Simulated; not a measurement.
# What r²SCAN and PBE0 cost for SnSi2H7F

SnSi2H7F (SMILES F[SiH2][SnH2][SiH3]) has 11 atoms, and is taken here as neutral and with spin multiplicity 3, which need not be its ground state. A run at the PBE0/def2-TZVPD level (245 basis functions) needed 17 s, on 2 threads of an Intel Xeon 6975P-C (Granite Rapids). Every run below took under a minute.

Neighbour distances: Sn–Si 2.59 Å, Si–F 1.64 Å, Sn–H 1.72 Å, Si–H 1.49 Å. Single point, computed with an electronic-structure code. Settings: def2-TZVPD (245 functions); unrestricted; core potential. PBE0 took 17 s on 2 threads of an Intel Xeon 6975P-C (Granite Rapids). Result: energy −896.92810 hartree.

Another geometry was used too. Neighbour distances: Sn–Si 2.52 to 2.53 Å, Si–F 1.61 Å, Sn–H 1.69 Å, Si–H 1.45 to 1.46 Å. Single point, run with an electronic-structure code. Settings: def2-SVP (111 functions); unrestricted; no search from other starts; core potential. r²SCAN-D4 took 2.8 s on 2 threads of an Intel Xeon 6975P-C (Granite Rapids). Result: energy −896.89728 hartree.

The PBE0/def2-TZVPD run was launched with `dft run input.yaml --threads 2 --pin off --max-ram 4350MiB --events-out events.jsonl --progress --plain --runs-dir runs`.

Each time is the wall time of a single run on a host shared with other jobs, which makes it rough. The times of the program are those of a development build of December 2026. Unless noted, its times include a search for a lower state from other starts. Results belong to these settings; their convergence is not shown here.
